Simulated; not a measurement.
# The cost of calculations on CH3OSi2

CH3OSi2 has 7 atoms, and is taken here with a charge of −1 and with spin multiplicity 1. A run at the CCSD(T)/def2-TZVPPD level (224 basis functions) needed 80 s, on 2 threads of an Arm Neoverse V2. Every run below took under five minutes.

Neighbour distances include: Si–Si 2.56 Å, Si–O 1.78 Å, Si–C 1.83 to 2.05 Å, C–O 1.37 Å. Single points, run with an electronic-structure code. Settings: def2-TZVPPD (224 functions). Each one ran with 2 threads of an Arm Neoverse V2.

| Method | Energy (hartree) | Correlation energy (hartree) | HOMO–LUMO gap (eV) | Wall time | Notes |
| --- | --- | --- | --- | --- | --- |
| PBE-D4 | −693.75637 | – | – | 2.9 s |  |
| r²SCAN-D4 | −694.05503 | – | – | 6.0 s |  |
| B3LYP-D4 | −694.21920 | – | – | 3.8 s |  |
| PBE0-D4 | −693.80081 | – | 4.27 | 3.5 s |  |
| ωB97M-V | −694.08765 | – | – | 13 s |  |
| CCSD(T) | −693.05694 | −0.71767 | – | 80 s | 12 frozen orbitals |

On like hardware and at like settings, r²SCAN-D4 took about 2.1 times as long as PBE-D4, ωB97M-V about 4.5 times and CCSD(T) about 28 times.

The CCSD(T) run was launched with `dft run in.yaml --threads 2 --pin off --events-out ev --progress --plain --max-ram 4352MiB`.

Each time is the wall time of a single run on a host shared with other jobs, which makes it rough. The times of the program are those of a development build of December 2026. Unless noted, its times include a search for a lower state from other starts. Results belong to these settings; their convergence is not shown here.
